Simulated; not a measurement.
# GeH2F2: results and run times by method

GeH2F2 has 5 atoms, and is taken here with a charge of −1 and with spin multiplicity 2. A run at the PBE0-D4/def2-TZVPD level (152 basis functions) took 65 s, on 4 threads of an Intel Xeon at 2.5 GHz.

Neighbour distances: Ge–F 1.73 Å, Ge–H 1.53 Å. Single points, computed with an electronic-structure code. Settings: def2-TZVPD (152 functions); unrestricted. Each one ran with 4 threads of an Intel Xeon at 2.5 GHz.
- PBE-D4 (no search from other starts; started from an earlier run): 11 s; energy −2277.50649 hartree
- r²SCAN-D4 (no search from other starts; started from an earlier run): 18 s; energy −2277.92004 hartree
- PBE0-D4: 65 s; energy −2277.55608 hartree

No ratio to PBE-D4 is drawn for r²SCAN-D4 or PBE0-D4, because of different settings or a start from an earlier run. The highest filled level lies above zero in at least one run, where the extra charge is then held only by the finite basis.

The PBE0-D4 run was launched with `dft run in.yaml --threads 4 --pin off --events-out ev --progress --plain --max-ram 3916MiB`.

Each time is the wall time of a single run on a shared host, where other jobs can slow it. The times of the program are those of a development build of December 2026. Unless noted, its times include a search for a lower state from other starts. Results belong to these settings; their convergence is not shown here.
